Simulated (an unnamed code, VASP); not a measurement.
# Timings for Cs2GeSe3: r²SCAN

The system is a crystal of composition Cs2GeSe3. A relaxation of cell and atoms at the r²SCAN+rVV10 level (6 atoms, 4×4×4 k mesh) needed 1.9 h in VASP, with 1 MPI rank on an Intel Xeon.

Starting cell: 6 atoms, space group Cmmm, edges of 7.761, 7.761 and 5.184 Å, angles of 90°, 90° and 131.8°, 38.81 Å³ per atom. Relaxation of cell and atoms, run with VASP 6.6.1. Settings: plane waves to 550 eV with PAW (Cs_sv, Ge_d, Se); a 4×4×4 k mesh; no spin polarisation. r²SCAN+rVV10 took 1.9 h with 1 MPI rank on an Intel Xeon. Result: relaxed volume 39.58 Å³/atom, gap 0.35 eV.

The time of r²SCAN+rVV10 includes a first relaxation with PBE, which took 32 min.

Starting cell: 6 atoms, space group P1, edges of 7.765, 7.717 and 5.180 Å, angles of 91.2°, 88.8° and 131.4°, 38.81 Å³ per atom. Relaxation of cell and atoms, run with the unnamed code. Settings: plane waves to 420 eV with PAW; a 4×4×4 k mesh; no spin polarisation; PBEsol. Result: relaxed volume 37.97 Å³/atom, gap 1.96 eV.

Each step of the r²SCAN+rVV10 run was launched with `mpirun -np 1 vasp_std > vasp.out`.

Times are wall-clock times, each measured once on a host shared with other jobs, which makes it rough. The unnamed code was a development build of December 2026. Gaps are read on the k mesh, which can miss the band edges. The results hold for the settings shown, and need not be converged.
